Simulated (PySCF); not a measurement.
# Timings for C4H10CuO: LDA, PBE0 and more

C4H10CuO has 16 atoms, and is taken here with a charge of +1 and with spin multiplicity 1. A run at the PBE0-D3(BJ)/def2-TZVP level (260 basis functions) needed 29 s in PySCF, on 1 thread of an Arm Neoverse V2. Every run below took under a minute.

Neighbour distances include: Cu–O 1.94 Å, C–O 1.47 Å, C–C 1.52 Å, O–H 0.97 Å. Single points, computed with PySCF 2.14.0 (with in-house routines). Settings: def2-TZVP (260 functions); density fitting. Hardware for each run: 1 thread of an Arm Neoverse V2.
- LDA: 49 s; energy −1869.25778 hartree, HOMO–LUMO gap 2.45 eV
- OPBE: 52 s; energy −1874.38275 hartree, HOMO–LUMO gap 2.70 eV
- PBE0-D3(BJ): 29 s; energy −1873.54063 hartree, HOMO–LUMO gap 5.46 eV

At the same numerical settings on the same kind of machine, PBE0-D3(BJ) took about 0.58 times as long as LDA. A ratio under one can come from fewer iterations or a quieter host.

Each time is the wall time of a single run on a shared host, where other jobs can slow it. Results belong to these settings; their convergence is not shown here.
